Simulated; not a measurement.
# The cost of calculations on GaSiH3OF2

GaSiH3OF2 (SMILES O[SiH2][Ga]([F])[F]) has 8 atoms, and is taken here as neutral and with spin multiplicity 1. A run at the r²SCAN-D4/def2-SVP level (107 basis functions) finished in 2.1 s, on 2 threads of an Arm Neoverse V1. Every run below took under ten seconds.

Neighbour distances include: Ga–Si 2.40 Å, Ga–F 1.79 Å, Si–O 1.62 Å, Si–H 1.47 Å. Single points, run with an electronic-structure code. Each one ran with 2 threads of an Arm Neoverse V1.
- r²SCAN-D4 (def2-SVP, 107 functions; no search from other starts): 2.1 s; energy −2490.47400 hartree, HOMO–LUMO gap 5.31 eV
- HF (STO-3G, 45 functions): 0.30 s; energy −2458.15358 hartree

No cost ratio is given, since the runs differ in settings.

The r²SCAN-D4/def2-SVP run was launched with `dft run input.yaml --threads 2 --pin off --max-ram 5220MiB --events-out events.jsonl --progress --plain --runs-dir runs`.

Each time is the wall time of a single run on a shared host, where other jobs can slow it. The times of the program are those of a development build of December 2026. Unless noted, its times include a search for a lower state from other starts. The results hold for the settings shown, and need not be converged.
